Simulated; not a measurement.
C2H5AlMg at 2 levels of theory: results, times and hardware

C2H5AlMg has 9 atoms, and is taken here as neutral and with spin multiplicity 1. A run at the r²SCAN-D4/def2-SVP level (89 basis functions) took 1.9 s, on 2 threads of an Arm Neoverse V1. Every run below took under ten seconds.

Neighbour distances include: Mg–Al 3.04 Å, Al–C 1.95 Å, Mg–C 2.11 Å, C–C 1.35 Å. Single points, computed with an electronic-structure code. Each one ran with 2 threads of an Arm Neoverse V1.

Method     Basis                    Energy (hartree)  Wall time  Notes
r²SCAN-D4  def2-SVP (89 functions)  −521.33776        1.9 s      no search from other starts
HF         STO-3G (33 functions)    −513.75532        0.14 s

No cost ratio is given, since the runs differ in settings.

The r²SCAN-D4/def2-SVP run was launched with:
    dft run input.yaml --threads 2 --pin off --max-ram 4350MiB --events-out events.jsonl --progress --plain --runs-dir runs

Each time is the wall time of a single run on a host shared with other jobs, which makes it rough. The program was a development build of December 2026, and later builds may differ in speed. Unless noted, its times include a search for a lower state from other starts. Results belong to these settings; their convergence is not shown here.
